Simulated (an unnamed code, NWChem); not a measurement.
C2H2FSn at 11 levels of theory: results, times and hardware

C2H2FSn (SMILES C#[C][SnH][F]) has 6 atoms, and is taken here as neutral and with spin multiplicity 2. A run at the CCSD/def2-SVPD level (111 basis functions) needed 2.9 min in the unnamed code, on 1 thread of an Arm Neoverse V2.

Neighbour distances include: Sn–F 1.93 Å, Sn–C 2.08 Å, C–C 1.21 Å, Sn–H 1.73 Å. Single points, computed with the unnamed code. Settings: def2-SVPD (111 functions); unrestricted; core potential. Each run used 1 thread of an Arm Neoverse V2.

Method  Energy (hartree)  Correlation energy (hartree)  Wall time  Notes
BLYP    −391.25795        –                             12 s
PBE     −391.14434        –                             12 s
r²SCAN  −391.33046        –                             29 s
HF      −389.48620        –                             12 s
B3LYP   −391.41719        –                             17 s
PBE0    −391.15350        –                             18 s
MP2     −390.04380        −0.55760                      11 s       7 frozen orbitals
CCSD    −390.06574        −0.57954                      2.9 min    7 frozen orbitals

No ratio to PBE is drawn for the higher levels, because of different settings or searches for a lower state. MP2 gives 96 % of the correlation energy of CCSD.

The geometry is the same as above. Single points, computed with NWChem 7.3.0. Settings: unrestricted. Hardware for each run: 1 thread of an Intel Xeon 6975P-C (Granite Rapids).

Method     Basis                    Energy (hartree)  Correlation energy (hartree)  Dipole (D)  Notes
SVWN5      def2-SVP (78 functions)  −389.63350        –                             2.47        core potential; also forces
CAM-B3LYP  def2-SVP (78 functions)  −391.23652        –                             2.74        core potential; also forces
CCSD(T)    STO-3G (44 functions)    −6137.42962       −0.22147                      –           21 frozen orbitals

⟨S²⟩ of the unrestricted determinant reaches 0.96, against 0.75 for a pure spin state.

The CCSD/def2-SVPD run was launched with:
    dft run job.yaml --threads 1 --pin off --max-ram 2610MiB --events-out events.jsonl --progress --plain --runs-dir runs

Times are wall-clock times, each measured once on a shared host, where other jobs can slow it. The unnamed code was a development build of December 2026, and later builds may differ in speed. Unless noted, its times include a search for a lower state from other starts. The results hold for the settings shown, and need not be converged.
